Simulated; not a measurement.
# How long does r²SCAN take for Si2H2ClF2?

Si2H2ClF2 (SMILES F[SiH][SiH](F)Cl) has 7 atoms, and is taken here as neutral and with spin multiplicity 2. A run at the r²SCAN-D4/def2-SVP level (92 basis functions) needed 2.0 s, on 2 threads of an Intel Xeon Platinum 8375C (Ice Lake).

Neighbour distances: Si–Cl 2.02 Å, Si–Si 2.28 Å, Si–F 1.62 to 1.63 Å, Si–H 1.46 Å. Single points, run with an electronic-structure code. Settings: unrestricted. Each one ran with 2 threads of an Intel Xeon Platinum 8375C (Ice Lake).

| Method | Basis | Energy (hartree) | Wall time | Notes |
| --- | --- | --- | --- | --- |
| r²SCAN-D4 | def2-SVP (92 functions) | −1239.52633 | 2.0 s | no search from other starts |
| HF | STO-3G (39 functions) | −1223.07038 | 0.26 s |  |

No cost ratio is given, since the runs differ in settings.

The r²SCAN-D4/def2-SVP run was launched with `dft run input.yaml --threads 2 --pin off --max-ram 4350MiB --events-out events.jsonl --progress --plain --runs-dir runs`.

Each time is the wall time of a single run on a shared host, where other jobs can slow it. The program was a development build of December 2026, and later builds may differ in speed. Unless noted, its times include a search for a lower state from other starts. Results belong to these settings; their convergence is not shown here.
